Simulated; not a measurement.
# How long does HSE06 take for ZnGa95N96?

The system is a supercell of composition ZnGa95N96. A run at the HSE06 level (192 atoms, 1×1×1 shifted k mesh) needed 12 min, on one NVIDIA GB300 GPU and 8 threads of an Arm Neoverse V2.

Cell: 192 atoms, edges of 12.731, 16.538 and 10.371 Å, angles of 90°, 11.37 Å³ per atom. Single points with forces, populations and analysis of states, run with an electronic-structure code. Settings: a 1×1×1 shifted k mesh; spin-polarised; symmetry off. Hardware for each run: one NVIDIA GB300 GPU and 8 threads of an Arm Neoverse V2.

| Method | Basis | Gap (eV) | Largest force (eV/Å) | Net moment (μB) | Wall time |
| --- | --- | --- | --- | --- | --- |
| r²SCAN | PAW, 500 eV | 0.09 | 0.099 | 1.00 | 38 s |
| HSE06 | PAW, 420 eV | 0.35 | 0.371 | 1.00 | 12 min |

No ratio is drawn from the two times, since the runs differ in settings. At one k point in this cell, the results of HSE06 may be off.

The HSE06 run was launched with `dft run in.yaml --threads 8 --pin off --max-ram 118750MiB --runs-dir r --events-out ev --progress --plain --backend cuda --devices 0,`.

Each time is the wall time of a single run on a host shared with other jobs, which makes it rough. Other jobs may have used the GPU too. The times of the program are those of a development build of December 2026. With spin, its times can include a search for a lower state. Gaps lie between the cell's highest filled and lowest empty level on the k mesh. Results belong to these settings; their convergence is not shown here.
